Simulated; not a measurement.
# What PBE and r²SCAN cost for Hf3Zn

The system is a crystal of composition Hf3Zn. A relaxation of cell and atoms at the r²SCAN level (4 atoms, 4×4×4 k mesh) took 42 s, on 1 thread of an Intel Xeon at 2.7 GHz.

Starting cell: 4 atoms, space group Pm-3m, edges of 4.143 Å, angles of 90°, 17.78 Å³ per atom. Relaxations of cell and atoms, run with an electronic-structure code. Settings: a 4×4×4 k mesh; no spin polarisation.

| Method | Basis | Relaxed volume (Å³/atom) | Gap (eV) | Wall time | Hardware |
| --- | --- | --- | --- | --- | --- |
| PBE | PAW, 420 eV | 20.27 | none | 6.7 s | 1 thread, Intel Xeon 6975P-C (Granite Rapids) |
| r²SCAN | PAW, 500 eV | 19.84 | none | 42 s | 1 thread, Intel Xeon at 2.7 GHz |

No ratio is drawn from the two times, since the runs differ in hardware and settings.

The r²SCAN run was launched with `dft run input.yaml --threads 1 --pin off --max-ram 2560MiB --backend cpu --events-out ev --progress --plain --runs-dir out`.

Times are wall-clock times, each measured once on a host shared with other jobs, which makes it rough. The program was a development build of December 2026, and later builds may differ in speed. Results belong to these settings; their convergence is not shown here.
